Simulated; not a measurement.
# Timings for Al4B2: PBE, CCSD(T) and more

Al4B2 has 6 atoms, and is taken here as neutral and with spin multiplicity 1. A run at the CCSD(T)/def2-TZVPP level (230 basis functions) needed 20 s, on 4 threads of an Intel Xeon Platinum 8581C (Emerald Rapids), building on an earlier run.

Neighbour distances: Al–B 2.10 Å, B–B 1.55 Å. Single points, run with an electronic-structure code. Settings: no search from other starts; started from an earlier run. Each run used 4 threads of an Intel Xeon Platinum 8581C (Emerald Rapids).
- PBE-D4 (def2-TZVP, 210 functions; also forces): 1.5 s; energy −1018.75775 hartree, HOMO–LUMO gap 1.91 eV, dipole 0.03 D
- r²SCAN-D4 (def2-TZVP, 210 functions): 2.2 s; energy −1019.19508 hartree, HOMO–LUMO gap 2.07 eV
- HF (def2-TZVP, 210 functions): 1.4 s; energy −1016.90010 hartree, HOMO–LUMO gap 7.03 eV
- PBE0-D4 (def2-TZVP, 210 functions): 2.1 s; energy −1018.82719 hartree, HOMO–LUMO gap 3.20 eV
- B2PLYP (def2-TZVP, 210 functions; 22 frozen orbitals): 3.1 s; energy −1018.82143 hartree
- CCSD(T) (def2-TZVPP, 230 functions; 22 frozen orbitals): 20 s; energy −1017.45065 hartree, correlation energy −0.55034 hartree

No ratio to PBE-D4/def2-TZVP is drawn for the higher levels, since the runs differ in settings.

The CCSD(T)/def2-TZVPP run was launched with `dft run in.yaml --threads 4 --pin off --events-out ev --progress --plain --max-ram 4787MiB`.

Times are wall-clock times, each measured once on a host shared with other jobs, which makes it rough. The times of the program are those of a development build of December 2026. Results belong to these settings; their convergence is not shown here.
